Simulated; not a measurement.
The cost of calculations on CH3GeN

CH3GeN has 6 atoms, and is taken here with a charge of −1 and with spin multiplicity 2. A run at the r²SCAN-D4/def2-SVPD level (102 basis functions) took 2.8 s, on 2 threads of an Intel Xeon Platinum 8259CL (Cascade Lake).

Neighbour distances: C–N 1.17 Å, Ge–H 1.63 to 1.65 Å. No bond of normal length joins CN and GeH3, which come within 1.59 Å. Single points, computed with an electronic-structure code. Settings: unrestricted. Hardware for each run: 2 threads of an Intel Xeon Platinum 8259CL (Cascade Lake).

Method     Basis                      Energy (hartree)  Wall time  Notes
r²SCAN-D4  def2-SVPD (102 functions)  −2171.20053       2.8 s      no search from other starts
HF         STO-3G (31 functions)      −2144.33537       0.38 s

No cost ratio is given, since the runs differ in settings.

The r²SCAN-D4/def2-SVPD run was launched with:
    dft run input.yaml --threads 2 --pin off --max-ram 4350MiB --events-out events.jsonl --progress --plain --runs-dir runs

Each time is the wall time of a single run on a shared host, where other jobs can slow it. The program was a development build of December 2026, and later builds may differ in speed. Unless noted, its times include a search for a lower state from other starts. Results belong to these settings; their convergence is not shown here.
